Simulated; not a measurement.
# The cost of calculations on Cu2N4H8

Cu2N4H8 has 14 atoms, and is taken here as neutral and with spin multiplicity 3, which need not be its ground state. A run at the RPA@PBE/def2-TZVP level (262 basis functions) needed 18 s, on 4 threads of an Intel Xeon at 2.8 GHz, building on an earlier run. Every run below took under a minute.

Neighbour distances: Cu–Cu 2.95 Å, Cu–N 1.82 to 2.00 Å, N–H 1.03 Å. Single points, run with an electronic-structure code. Settings: unrestricted; no search from other starts. Hardware for each run: 4 threads of an Intel Xeon at 2.8 GHz.

| Method | Basis | Energy (hartree) | Correlation energy (hartree) | Wall time | Notes |
| --- | --- | --- | --- | --- | --- |
| PBE-D4 | def2-TZVP (262 functions) | −3504.27665 | – | 5.0 s | started from an earlier run |
| r²SCAN-D4 | def2-TZVP (262 functions) | −3504.87991 | – | 9.5 s | started from an earlier run |
| HF | 6-31G (106 functions) | −3499.83198 | – | 2.4 s |  |
| B3LYP-D4 | 6-31G (106 functions) | −3504.41678 | – | 4.0 s |  |
| PBE0-D4 | def2-TZVP (262 functions) | −3504.26065 | – | 14 s | started from an earlier run |
| PBE-QIDH | def2-TZVP (262 functions) | −3503.61637 | – | 27 s | 22 frozen orbitals; started from an earlier run |
| MP2 | def2-TZVP (262 functions) | −3502.08053 | −1.58836 | 13 s | 22 frozen orbitals; started from an earlier run |
| RPA@PBE | def2-TZVP (262 functions) | −3502.75021 | −2.51423 | 18 s | 22 frozen orbitals; started from an earlier run |

At the same numerical settings on the same kind of machine, B3LYP-D4/6-31G took about 1.7 times as long as HF/6-31G. No ratio to HF/6-31G is drawn for the other higher levels, since the runs differ in settings.

The RPA@PBE/def2-TZVP run was launched with `dft run in.yaml --threads 4 --pin off --events-out ev --progress --plain --max-ram 4787MiB`.

Each time is the wall time of a single run on a shared host, where other jobs can slow it. The times of the program are those of a development build of December 2026. Results belong to these settings; their convergence is not shown here.
